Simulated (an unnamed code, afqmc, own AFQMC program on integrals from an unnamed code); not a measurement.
The cost of calculations on CH2Cl3OTi

CH2Cl3OTi has 8 atoms, and is taken here as neutral and with spin multiplicity 2. A run at the CCSD(T)/def2-TZVPP level (280 basis functions) needed 47 s in the unnamed code, on one NVIDIA H100 GPU and 1 thread of an AMD EPYC 7R13 (Zen 3).

Neighbour distances: Ti–Cl 2.19 Å, Ti–O 1.79 Å, C–O 1.27 Å, C–H 1.10 Å. Single points, computed with the unnamed code. Settings: unrestricted. Each run used one NVIDIA H100 GPU and 1 thread of an AMD EPYC 7R13 (Zen 3).

Method   Basis                       Energy (hartree)  Correlation energy (hartree)  Wall time  Notes
PBE      def2-TZVP (230 functions)   −2344.00665       –                             2.9 s
r²SCAN   def2-TZVP (230 functions)   −2344.74199       –                             3.6 s
B3LYP    def2-TZVP (230 functions)   −2344.96415       –                             2.6 s
PBE0     def2-TZVP (230 functions)   −2344.11331       –                             2.7 s
ωB97M-V  def2-TZVP (230 functions)   −2344.71945       –                             7.0 s
B2PLYP   def2-TZVP (230 functions)   −2344.17016       –                             6.5 s      26 frozen orbitals
MP2      def2-QZVPP (477 functions)  −2342.31934       −1.15394                      17 s       26 frozen orbitals
CCSD(T)  def2-TZVPP (280 functions)  −2342.29831       −1.19184                      47 s       26 frozen orbitals

No ratio to PBE/def2-TZVP is drawn for the higher levels, because of different settings or searches for a lower state. The T1 diagnostic reaches 0.052, so coupled cluster is less dependable here than usual.

The geometry is the same as above. Single point, run with afqmc (an in-house AFQMC program). Settings: def2-SVP (123 functions); unrestricted; 37 correlated electrons; integrals made beforehand. AFQMC/CISD (phaseless, with the CISD trial state; statistical error 0.78 millihartree) on one NVIDIA H100 GPU and 2 threads of an AMD EPYC 7R13 (Zen 3). Result: energy −2341.27701 hartree.

The CCSD(T)/def2-TZVPP run was launched with:
    dft run in.yaml --threads 1 --pin off --events-out ev --progress --plain --max-ram 15360MiB --backend cuda --devices 0, --max-vram 18GiB

Times are wall-clock times, each measured once on a shared host, where other jobs can slow it. Other jobs may have used the GPU too. The times of the unnamed code are those of a development build of December 2026. Unless noted, its times include a search for a lower state from other starts. Results belong to these settings; their convergence is not shown here.
